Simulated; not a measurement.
# C5H5ClF2O at 2 levels of theory: results, times and hardware

C5H5ClF2O (SMILES C=CC(F)(F)OC(=C)Cl) has 14 atoms, and is taken here as neutral and with spin multiplicity 1. A run at the r²SCAN-D4/def2-SVP level (155 basis functions) took 1.9 s, on 4 threads of an Arm Neoverse V2. Every run below took under ten seconds.

Neighbour distances include: C–Cl 1.72 Å, C–F 1.37 Å, C–O 1.35 to 1.38 Å, C–C 1.32 to 1.50 Å. Single points, computed with an electronic-structure code. Each one ran with 4 threads of an Arm Neoverse V2.

| Method | Basis | Energy (hartree) | Wall time | Notes |
| --- | --- | --- | --- | --- |
| r²SCAN-D4 | def2-SVP (155 functions) | −927.84040 | 1.9 s | no search from other starts |
| HF | STO-3G (54 functions) | −914.35305 | 0.25 s |  |

No cost ratio is given, since the runs differ in settings.

The r²SCAN-D4/def2-SVP run was launched with `dft run input.yaml --threads 4 --pin off --max-ram 7830MiB --events-out events.jsonl --progress --plain --runs-dir runs`.

Each time is the wall time of a single run on a shared host, where other jobs can slow it. The times of the program are those of a development build of December 2026. Unless noted, its times include a search for a lower state from other starts. Results belong to these settings; their convergence is not shown here.
